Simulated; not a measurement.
# The cost of calculations on CH5FNSi

CH5FNSi (SMILES C=[N+]=[SiH2].F) has 9 atoms, and is taken here with a charge of +1 and with spin multiplicity 1. A run at the r²SCAN-D4/def2-SVP level (85 basis functions) took 2.1 s, on 2 threads of an AMD EPYC 7R43 (Zen 3). Every run below took under ten seconds.

Neighbour distances include: Si–N 1.65 Å, C–N 1.25 Å, Si–H 1.44 Å, F–H 0.94 Å. No bond of normal length joins CH4NSi and HF, which come within 2.48 Å. Single points, run with an electronic-structure code. Hardware for each run: 2 threads of an AMD EPYC 7R43 (Zen 3).

| Method | Basis | Energy (hartree) | HOMO–LUMO gap (eV) | Wall time | Notes |
| --- | --- | --- | --- | --- | --- |
| r²SCAN-D4 | def2-SVP (85 functions) | −484.52897 | 4.64 | 2.1 s | no search from other starts |
| HF | STO-3G (29 functions) | −477.42654 | – | 0.29 s |  |

No cost ratio is given, since the runs differ in settings.

The r²SCAN-D4/def2-SVP run was launched with `dft run input.yaml --threads 2 --pin off --max-ram 4350MiB --events-out events.jsonl --progress --plain --runs-dir runs`.

Times are wall-clock times, each measured once on a host shared with other jobs, which makes it rough. The times of the program are those of a development build of December 2026. Unless noted, its times include a search for a lower state from other starts. The results hold for the settings shown, and need not be converged.
